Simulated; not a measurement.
# C2H3BSeZn at 7 levels of theory: results, times and hardware

C2H3BSeZn has 8 atoms, and is taken here with a charge of +1 and with spin multiplicity 2. A run at the MP2/def2-QZVPP level (450 basis functions) finished in 28 s, on one NVIDIA H100 GPU and 2 threads of an AMD EPYC 7R13 (Zen 3).

Neighbour distances include: Zn–Se 2.72 Å, C–Se 1.99 Å, B–Se 1.91 Å, Zn–C 2.00 Å. Single points, computed with an electronic-structure code. Settings: unrestricted.

| Method | Basis | Energy (hartree) | Correlation energy (hartree) | Wall time | Hardware | Notes |
| --- | --- | --- | --- | --- | --- | --- |
| PBE-D4 | def2-TZVPP (247 functions) | −4282.71349 | – | 55 s | 2 threads, AMD EPYC 7R13 (Zen 3) |  |
| r²SCAN-D4 | def2-TZVPP (247 functions) | −4283.38444 | – | 70 s | 2 threads, AMD EPYC 7R13 (Zen 3) |  |
| B3LYP-D4 | def2-TZVPP (247 functions) | −4283.56893 | – | 3.7 min | 2 threads, AMD EPYC 7R13 (Zen 3) |  |
| PBE0-D4 | def2-TZVPP (247 functions) | −4282.80937 | – | 68 s | 2 threads, AMD EPYC 7R13 (Zen 3) |  |
| ωB97M-V | def2-TZVPP (247 functions) | −4283.18221 | – | 2.1 min | 2 threads, AMD EPYC 7R13 (Zen 3) |  |
| B2PLYP | def2-TZVPP (247 functions) | −4282.71210 | – | 2.1 min | 2 threads, AMD EPYC 7R13 (Zen 3) | 21 frozen orbitals |
| MP2 | def2-TZVPP (247 functions) | −4280.63504 | −1.15187 | 2.1 min | 2 threads, AMD EPYC 7R13 (Zen 3) | 21 frozen orbitals |
| MP2 | def2-QZVPP (450 functions) | −4281.08779 | −1.51181 | 28 s | 1 × NVIDIA H100 + 2 threads, AMD EPYC 7R13 (Zen 3) | 21 frozen orbitals |

No ratio to PBE-D4/def2-TZVPP is drawn for the higher levels, because of different hardware or settings or searches for a lower state.

The MP2/def2-QZVPP run was launched with `dft run in.yaml --threads 2 --pin off --events-out ev --progress --plain --max-ram 32768MiB --backend cuda --devices 0, --max-vram 18GiB`.

Each time is the wall time of a single run on a shared host, where other jobs can slow it. Other jobs may have used the GPU too. The program was a development build of December 2026, and later builds may differ in speed. Unless noted, its times include a search for a lower state from other starts. Results belong to these settings; their convergence is not shown here.
